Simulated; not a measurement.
# What PBEsol and ωB97 cost for CH6AlNOS

CH6AlNOS (SMILES N[CH2][Al]([OH])[SH]) has 11 atoms, and is taken here as neutral and with spin multiplicity 3, which need not be its ground state. A run at the ωB97/def2-TZVPD level (257 basis functions) took 1.7 min, on 4 threads of an Arm Neoverse V1. Every run below took under five minutes.

Neighbour distances include: Al–S 2.19 Å, Al–O 1.69 Å, Al–C 1.97 Å, C–N 1.47 Å. Single points with forces, run with an electronic-structure code. Each one ran with 4 threads of an Arm Neoverse V1.

| Method | Basis | Energy (hartree) | Dipole (D) | Wall time | Notes |
| --- | --- | --- | --- | --- | --- |
| PBEsol-D3(BJ)-ATM | cc-pVTZ (242 functions) | −811.51742 | 2.50 | 72 s | unrestricted; scalar-relativistic |
| ωB97 | def2-TZVPD (257 functions) | −812.26624 | 4.25 | 1.7 min | restricted open-shell |

No cost ratio is given, since the runs differ in settings.

The ωB97/def2-TZVPD run was launched with `dft run in.yaml --threads 4 --pin off --events-out ev --progress --plain --max-ram 10444MiB`.

Times are wall-clock times, each measured once on a host shared with other jobs, which makes it rough. The program was a development build of December 2026, and later builds may differ in speed. Unless noted, its times include a search for a lower state from other starts. Results belong to these settings; their convergence is not shown here.
